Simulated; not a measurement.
# Zn10O10 at 3 levels of theory: results, times and hardware

Zn10O10 has 20 atoms, and is taken here as neutral and with spin multiplicity 3, which need not be its ground state. A run at the PBE0-D4/def2-SVP level (450 basis functions) finished in 41 s, on one NVIDIA H100 GPU and 2 threads of an AMD EPYC 7R13 (Zen 3). Every run below took under five minutes.

Neighbour distances: Zn–Zn 2.62 to 3.03 Å, Zn–O 1.78 to 2.17 Å. Single points, computed with an electronic-structure code. Each one ran with one NVIDIA H100 GPU and 2 threads of an AMD EPYC 7R13 (Zen 3).
- PBE-D4 (def2-SVP, 450 functions; unrestricted; no search from other starts; density fitting; started from an earlier run): 21 s; energy −18540.03271 hartree
- PBE0-D4 (def2-SVP, 450 functions; unrestricted; no search from other starts; density fitting): 41 s; energy −18540.19476 hartree
- ωB97 (6-31G, 360 functions; restricted open-shell): 97 s; energy −18544.57499 hartree

No ratio to PBE-D4/def2-SVP is drawn for PBE0-D4/def2-SVP or ωB97/6-31G, since the runs differ in settings.

The PBE0-D4/def2-SVP run was launched with `dft run in.yaml --threads 2 --pin off --events-out ev --progress --plain --max-ram 32768MiB --backend cuda --devices 0, --max-vram 18GiB`.

Each time is the wall time of a single run on a shared host, where other jobs can slow it. Other jobs may have used the GPU too. The program was a development build of December 2026, and later builds may differ in speed. Unless noted, its times include a search for a lower state from other starts. Results belong to these settings; their convergence is not shown here.
